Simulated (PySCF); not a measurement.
What PBE and B3LYP cost for C3H4BrClSi

C3H4BrClSi (SMILES ClCC#C[SiH2]Br) has 10 atoms, and is taken here as neutral and with spin multiplicity 1. An NMR calculation at the B3LYP/pcSseg-1 level (160 basis functions) needed 17 s in PySCF, on 1 thread of an Arm Neoverse V2. Every run below took under a minute.

Neighbour distances include: Si–Br 2.23 Å, C–Cl 1.79 Å, Si–C 1.82 Å, C–C 1.22 to 1.45 Å. NMR calculations, computed with PySCF 2.14.0 (with in-house routines). Settings: pcSseg-1 (160 functions); density fitting. Each run used 1 thread of an Arm Neoverse V2.

Method     Mean C shielding (ppm)  Mean H shielding (ppm)  HOMO–LUMO gap (eV)  Wall time
KT3        109.0                   26.54                   4.81                18 s
PBE        100.7                   26.32                   4.73                17 s
B3LYP      100.3                   26.70                   6.48                17 s
BHandHLYP  105.3                   26.91                   9.06                15 s
PBE0       105.0                   26.55                   6.89                15 s

With matching settings and hardware, PBE0 took about as long as PBE.

Each time is the wall time of a single run on a shared host, where other jobs can slow it. Results belong to these settings; their convergence is not shown here.
